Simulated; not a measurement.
# C2H3BeNaO: results and run times by method

C2H3BeNaO has 8 atoms, and is taken here as neutral and with spin multiplicity 1. A run at the r²SCAN-D4/def2-SVP level (81 basis functions) finished in 1.6 s, on 2 threads of an Arm Neoverse V1. Every run below took under ten seconds.

Neighbour distances include: Na–C 2.25 to 2.92 Å, C–O 1.41 Å, C–C 1.33 Å, Be–O 1.49 Å. No bond of normal length joins C2HBeNaO, H and H, which come within 0.80 Å. Single points, computed with an electronic-structure code. Each run used 2 threads of an Arm Neoverse V1.
- r²SCAN-D4 (def2-SVP, 81 functions; no search from other starts): 1.6 s; energy −329.84297 hartree
- HF (STO-3G, 32 functions): 0.14 s; energy −324.51711 hartree

No ratio is drawn from the two times, since the runs differ in settings.

The r²SCAN-D4/def2-SVP run was launched with `dft run input.yaml --threads 2 --pin off --max-ram 4350MiB --events-out events.jsonl --progress --plain --runs-dir runs`.

Each time is the wall time of a single run on a host shared with other jobs, which makes it rough. The times of the program are those of a development build of December 2026. Unless noted, its times include a search for a lower state from other starts. Results belong to these settings; their convergence is not shown here.
